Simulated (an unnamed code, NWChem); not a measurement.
# C6H4 at 6 levels of theory: results, times and hardware

C6H4 (SMILES c1ccccc#1) has 10 atoms, and is taken here as neutral and with spin multiplicity 3, which need not be its ground state. A run at the MP2/6-31G* level (92 basis functions) finished in 3.0 min in NWChem, on 1 thread of an Intel Xeon Platinum 8175M (Skylake).

Neighbour distances: C–C 1.24 to 1.40 Å, C–H 1.08 to 1.09 Å. Single points, computed with NWChem 7.3.0. Settings: unrestricted. Hardware for each run: 1 thread of an Intel Xeon Platinum 8175M (Skylake).

| Method | Basis | Energy (hartree) | Correlation energy (hartree) | Dipole (D) | Wall time | Notes |
| --- | --- | --- | --- | --- | --- | --- |
| HF | STO-3G (34 functions) | −226.54062 | – | – | 17 s |  |
| B3LYP | 6-31G* (92 functions) | −230.82236 | – | 1.43 | 50 s |  |
| M06-2X | 6-31G* (92 functions) | −230.71707 | – | 1.33 | 75 s |  |
| PBE0 | 6-31G* (92 functions) | −230.54803 | – | 1.48 | 54 s |  |
| MP2 | 6-31G* (92 functions) | −230.03061 | −0.66813 | – | 3.0 min | 6 frozen orbitals |

No ratio to HF/STO-3G is drawn for the higher levels, since the runs differ in settings. ⟨S²⟩ of the unrestricted determinant reaches 2.73, against 2.00 for a pure spin state.

Neighbour distances: C–C 1.24 to 1.40 Å, C–H 1.08 to 1.09 Å. Single point with forces, run with the unnamed code. Settings: def2-TZVPD (258 functions); unrestricted. PBEsol result: energy −229.62081 hartree, dipole 1.74 D.

The MP2/6-31G* run was launched with `nwchem c6h4.nw > c6h4.out`.

Each time is the wall time of a single run on a shared host, where other jobs can slow it. The results hold for the settings shown, and need not be converged.
